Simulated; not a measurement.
How long does MP2 take for C2N2S?

C2N2S (SMILES N#CN=C=S) has 5 atoms, and is taken here as neutral and with spin multiplicity 1. A geometry optimisation at the MP2/def2-TZVPP level (166 basis functions) needed 74 s, on 2 threads of an Intel Xeon Platinum 8488C (Sapphire Rapids). Every run below took under five minutes.

Neighbour distances at the start: C–S 1.57 Å, C–N 1.18 to 1.29 Å. Geometry optimisations, computed with an electronic-structure code.

Method     Basis                       Energy (hartree)  Dipole (D)  Wall time  Hardware                                                 Notes
PBE-D4     def2-SVP (74 functions)     −583.23781        2.84        2.9 s      2 threads, Intel Xeon Platinum 8488C (Sapphire Rapids)
r²SCAN-D4  def2-TZVPP (166 functions)  −583.82448        3.24        34 s       4 threads, AMD EPYC 7R43 (Zen 3)
HF         6-31G* (79 functions)       −582.10137        2.08        6.3 s      2 threads, Intel Xeon Platinum 8488C (Sapphire Rapids)
B3LYP-D4   def2-TZVPP (166 functions)  −583.97321        3.17        30 s       4 threads, AMD EPYC 7R43 (Zen 3)
PBE0-D4    def2-TZVPP (166 functions)  −583.59466        3.01        12 s       2 threads, Intel Xeon Platinum 8488C (Sapphire Rapids)
B2PLYP     def2-TZVPP (166 functions)  −583.68705        –           3.4 min    4 threads, Intel Xeon at 2.5 GHz (Skylake/Cascade Lake)  9 frozen orbitals

No ratio to PBE-D4/def2-SVP is drawn for the higher levels, since the runs differ in hardware or settings.

Neighbour distances at the start: C–S 1.55 Å, C–N 1.16 to 1.28 Å. Geometry optimisation, computed with an electronic-structure code. Settings: def2-TZVPP (166 functions). MP2 (9 frozen orbitals) took 74 s on 2 threads of an Intel Xeon Platinum 8488C (Sapphire Rapids). Result: energy −583.04516 hartree, correlation energy −0.85027 hartree.

The MP2/def2-TZVPP run was launched with:
    dft run input.yaml --threads 2 --pin off --max-ram 5120MiB --backend cpu --events-out ev --progress --plain --runs-dir out

Each time is the wall time of a single run on a shared host, where other jobs can slow it. The program was a development build of December 2026, and later builds may differ in speed. Unless noted, its times include a search for a lower state from other starts. The results hold for the settings shown, and need not be converged.
